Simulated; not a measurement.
# The cost of calculations on Ge3Se3

Ge3Se3 has 6 atoms, and is taken here as neutral and with spin multiplicity 3, which need not be its ground state. A run at the B3LYP-D4/def2-TZVP level (288 basis functions) needed 30 s, on 4 threads of an Arm Neoverse V2, building on an earlier run.

Neighbour distances: Ge–Se 2.44 to 2.62 Å, Ge–Ge 2.83 Å. Single points, run with an electronic-structure code. Settings: unrestricted; no search from other starts. Each one ran with 4 threads of an Arm Neoverse V2.

| Method | Basis | Energy (hartree) | Wall time | Notes |
| --- | --- | --- | --- | --- |
| PBE-D4 | def2-TZVP (288 functions) | −13433.85841 | 13 s | started from an earlier run |
| r²SCAN-D4 | def2-TZVP (288 functions) | −13435.78698 | 30 s | started from an earlier run |
| HF | STO-3G (108 functions) | −13276.07309 | 3.8 s |  |
| B3LYP-D4 | def2-TZVP (288 functions) | −13436.09457 | 30 s | started from an earlier run |
| PBE0-D4 | def2-TZVP (288 functions) | −13434.22559 | 33 s | started from an earlier run |
| ωB97X-V | def2-TZVP (288 functions) | −13434.56922 | 66 s | started from an earlier run |

No ratio to PBE-D4/def2-TZVP is drawn for the higher levels, because of a start from an earlier run.

The B3LYP-D4/def2-TZVP run was launched with `dft run in.yaml --threads 4 --pin off --events-out ev --progress --plain --max-ram 8704MiB`.

Each time is the wall time of a single run on a host shared with other jobs, which makes it rough. The times of the program are those of a development build of December 2026. Results belong to these settings; their convergence is not shown here.
